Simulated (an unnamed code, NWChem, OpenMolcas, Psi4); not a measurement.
# The cost of calculations on C5H6

C5H6 (SMILES C#CC(=C)C) has 11 atoms, and is taken here as neutral and with spin multiplicity 1. A run at the CCSD(T)/def2-SVP level (100 basis functions) finished in 72 s in the unnamed code, on 1 thread of an Arm Neoverse N1.

Neighbour distances: C–C 1.20 to 1.50 Å, C–H 1.06 to 1.09 Å. Single points, run with the unnamed code. Settings: def2-SVP (100 functions). Each one ran with 1 thread of an Arm Neoverse N1.

| Method | Energy (hartree) | Correlation energy (hartree) | HOMO–LUMO gap (eV) | Wall time | Notes |
| --- | --- | --- | --- | --- | --- |
| SVWN5 | −192.08559 | – | 4.30 | 8.1 s |  |
| revPBE | −193.85589 | – | 4.36 | 12 s |  |
| r²SCAN | −193.78104 | – | 4.69 | 24 s |  |
| HF | −192.60717 | – | 12.52 | 6.3 s |  |
| B3LYP | −193.91341 | – | 5.95 | 15 s |  |
| PBE0 | −193.66713 | – | 6.37 | 15 s |  |
| ωB97M-V | −193.80880 | – | 10.65 | 2.2 min |  |
| B2PLYP | −193.68765 | – | – | 23 s | 5 frozen orbitals |
| MP2 | −193.26480 | −0.65764 | – | 7.8 s | 5 frozen orbitals |
| RPA@PBE0 | −193.54959 | −0.96171 | – | 27 s | 5 frozen orbitals |
| CCSD(T) | −193.33742 | −0.73026 | – | 72 s | 5 frozen orbitals |

At the same numerical settings on the same kind of machine, B2PLYP took about 2.9 times as long as SVWN5, MP2 about as long and RPA@PBE0 about 3.4 times. No ratio to SVWN5 is drawn for some of the others, because of different settings or possibly different loads on the hosts. MP2 gives 90 % of the correlation energy of CCSD(T).

The geometry is the same as above. Single points, computed with Psi4 1.11. Settings: def2-SVP (100 functions).

| Method | Energy (hartree) | Correlation energy (hartree) | HOMO–LUMO gap (eV) | Dipole (D) | Hardware | Notes |
| --- | --- | --- | --- | --- | --- | --- |
| PBE | −193.64243 | – | 4.34 | 0.51 | 1 thread, Intel Xeon Platinum 8488C (Sapphire Rapids) | also forces |
| r²SCAN | −193.78105 | – | 4.69 | 0.53 | 1 thread, AMD EPYC 9R45 (Zen 5) |  |
| HF | −192.60717 | – | 12.52 | 0.47 | 1 thread, Intel Xeon Platinum 8488C (Sapphire Rapids) |  |
| PBE0 | −193.66712 | – | 6.37 | 0.50 | 1 thread, AMD EPYC 9R45 (Zen 5) |  |
| DSD-PBEP86 | −193.47040 | – | – | – | 1 thread, Intel Xeon at 2.7 GHz | 5 frozen orbitals; density fitting for correlation |
| MP2 | −193.26480 | −0.65764 | – | – | 1 thread, Intel Xeon Platinum 8488C (Sapphire Rapids) | 5 frozen orbitals |
| MP3 | −193.29974 | −0.69257 | – | – | 1 thread, Intel Xeon at 2.7 GHz | 5 frozen orbitals |
| CCSD(T) | −193.33742 | −0.73026 | – | – | 1 thread, Intel Xeon 6975P-C (Granite Rapids) | 5 frozen orbitals |

MP2 gives 90 % of the correlation energy of CCSD(T).

The geometry is the same as above. Single points, run with NWChem 7.3.0.

| Method | Basis | Energy (hartree) | Correlation energy (hartree) | HOMO–LUMO gap (eV) | Dipole (D) | Hardware | Notes |
| --- | --- | --- | --- | --- | --- | --- | --- |
| BLYP | 6-31G* (82 functions) | −193.94602 | – | 4.36 | 0.44 | 1 thread, Intel Xeon Platinum 8375C (Ice Lake) | also forces |
| r²SCAN | def2-SVP (100 functions) | −193.78101 | – | 4.69 | 0.53 | 1 thread, Intel Xeon Platinum 8175M (Skylake) | also forces |
| HF | def2-SVP (100 functions) | −192.60717 | – | 12.52 | 0.47 | 1 thread, Intel Xeon Platinum 8375C (Ice Lake) | also forces |
| CAM-B3LYP | 6-31G* (82 functions) | −193.92282 | – | 8.87 | 0.42 | 1 thread, Intel Xeon Platinum 8375C (Ice Lake) | also forces |
| B2PLYP | def2-SVP (100 functions) | −193.68765 | – | – | – | 1 thread, AMD EPYC 7R43 (Zen 3) | 5 frozen orbitals |
| MP2 | def2-SVP (100 functions) | −193.26480 | −0.65764 | – | – | 1 thread, AMD EPYC 9R45 (Zen 5) | 5 frozen orbitals; also forces |
| CCSD(T) | cc-pVDZ (100 functions) | −193.49291 | −0.73012 | – | – | 1 thread, Intel Xeon Platinum 8375C (Ice Lake) | 5 frozen orbitals |

The geometry is the same as above. Single points, computed with OpenMolcas 26.06. Settings: def2-SVP (100 functions). Each run used 1 thread of an Arm Neoverse V1.

| Method | Energy (hartree) | Correlation energy (hartree) | HOMO–LUMO gap (eV) | Dipole (D) | Notes |
| --- | --- | --- | --- | --- | --- |
| PBE | −193.64243 | – | 4.34 | 0.51 | also forces |
| r²SCAN | −193.78103 | – | 4.69 | 0.53 | also forces |
| HF | −192.60717 | – | 12.52 | 0.47 | also forces |
| B3LYP | −193.91341 | – | 5.95 | 0.48 | also forces |
| B2PLYP | −193.68765 | – | – | – | 5 frozen orbitals |
| MP2 | −193.26480 | −0.65764 | – | – | 5 frozen orbitals |
| CCSD(T) | −193.33742 | −0.73026 | – | – | 5 frozen orbitals; Cholesky decomposition |

The CCSD(T)/def2-SVP (unnamed code) run was launched with `dft run molecule.yaml --threads 1 --pin off --max-ram 3480MiB --events-out events.jsonl --progress --plain --runs-dir runs`.

Times are wall-clock times, each measured once on a host shared with other jobs, which makes it rough. The unnamed code was a development build of December 2026, and later builds may differ in speed. Unless noted, its times include a search for a lower state from other starts. The results hold for the settings shown, and need not be converged.
